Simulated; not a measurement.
Ga2BAs3: results and run times by method

The system is a crystal of composition Ga2BAs3. A run at the HSE06 level (6 atoms, 6×6×6 k mesh) took 6.9 min, on 4 threads of an Arm Neoverse V2. Every run below took under ten minutes.

Cell: 6 atoms, space group I-4m2, edges of 8.651 Å, angles of 154.8°, 154.8° and 35.9°, 19.52 Å³ per atom. Single points with forces, stress and bands on a path, run with an electronic-structure code. Settings: no spin polarisation. Hardware for each run: 4 threads of an Arm Neoverse V2.

Method  Basis        k mesh    Gap (eV)  Pressure (GPa)  Largest force (eV/Å)  Wall time
PBE     PAW, 420 eV  10×10×10  0.61      2.6             0.222                 19 s
r²SCAN  PAW, 500 eV  10×10×10  0.88      0.0             0.002                 32 s
HSE06   PAW, 420 eV  6×6×6     1.28      0.2             0.137                 6.9 min
PBE0    PAW, 420 eV  6×6×6     1.93      0.0             0.120                 6.9 min

No ratio to PBE is drawn for r²SCAN, HSE06 or PBE0, since the runs differ in settings.

Starting cell: 6 atoms, space group I-4m2, edges of 8.752 Å, angles of 154.9°, 154.9° and 35.8°, 20.13 Å³ per atom. Relaxation of cell and atoms, run with an electronic-structure code. Settings: plane waves to 500 eV with PAW; an 8×8×8 k mesh; no spin polarisation. r²SCAN took 76 s on 4 threads of an Arm Neoverse V2. Result: relaxed volume 19.52 Å³/atom, gap 0.88 eV.

The HSE06 run was launched with:
    dft run input.yaml --threads 4 --pin off --max-ram 6451MiB --backend cpu --events-out ev --progress --plain --runs-dir out

Each time is the wall time of a single run on a shared host, where other jobs can slow it. The times of the program are those of a development build of December 2026. Gaps are read on the k mesh, which can miss the band edges. The results hold for the settings shown, and need not be converged.
